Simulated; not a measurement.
# CH4OSi at 6 levels of theory: results, times and hardware

CH4OSi has 7 atoms, and is taken here as neutral and with spin multiplicity 1. A run at the CCSD(T)/def2-TZVP level (123 basis functions) needed 12 s, on 1 thread of an Arm Neoverse V1. Every run below took under a minute.

Neighbour distances include: Si–O 1.65 Å, Si–C 1.69 Å, Si–H 1.47 Å, O–H 0.96 Å. Single points, run with an electronic-structure code. Settings: def2-TZVP (123 functions). Each run used 1 thread of an Arm Neoverse V1.

| Method | Energy (hartree) | Correlation energy (hartree) | Wall time | Notes |
| --- | --- | --- | --- | --- |
| PBE | −404.98901 | – | 1.9 s |  |
| HF | −404.03654 | – | 0.89 s |  |
| B3LYP | −405.30105 | – | 2.4 s |  |
| ωB97M-V | −405.20707 | – | 9.0 s |  |
| MP2 | −404.55270 | −0.51616 | 1.5 s | 7 frozen orbitals |
| CCSD(T) | −404.60024 | −0.56370 | 12 s | 7 frozen orbitals |

On like hardware and at like settings, ωB97M-V took about 4.8 times as long as PBE. No ratio to PBE is drawn for MP2 or CCSD(T), since the runs differ in settings. MP2 gives 92 % of the correlation energy of CCSD(T).

The CCSD(T) run was launched with `dft run molecule.yaml --threads 1 --pin off --max-ram 3480MiB --events-out events.jsonl --progress --plain --runs-dir runs`.

Each time is the wall time of a single run on a host shared with other jobs, which makes it rough. The program was a development build of December 2026, and later builds may differ in speed. Unless noted, its times include a search for a lower state from other starts. Results belong to these settings; their convergence is not shown here.
